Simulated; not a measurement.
# Ga4F5: results and run times by method

Ga4F5 has 9 atoms, and is taken here with a charge of +1 and with spin multiplicity 1. A run at the PBE0-D4/def2-TZVP level (347 basis functions) finished in 37 s, on 4 threads of an Arm Neoverse N1, building on an earlier run. Every run below took under a minute.

Neighbour distances: Ga–Ga 2.41 Å, Ga–F 1.72 to 2.18 Å. Single points, computed with an electronic-structure code. Settings: def2-TZVP (347 functions); no search from other starts; started from an earlier run. Each run used 4 threads of an Arm Neoverse N1.
- PBE-D4 (also forces): 14 s; energy −8197.33385 hartree, HOMO–LUMO gap 3.28 eV
- r²SCAN-D4: 23 s; energy −8198.70067 hartree, HOMO–LUMO gap 3.72 eV
- PBE0-D4: 37 s; energy −8197.46449 hartree, HOMO–LUMO gap 5.15 eV

No ratio to PBE-D4 is drawn for r²SCAN-D4 or PBE0-D4, since the runs differ in settings.

The PBE0-D4 run was launched with `dft run in.yaml --threads 4 --pin off --events-out ev --progress --plain --max-ram 6963MiB`.

Times are wall-clock times, each measured once on a host shared with other jobs, which makes it rough. The program was a development build of December 2026, and later builds may differ in speed. Results belong to these settings; their convergence is not shown here.
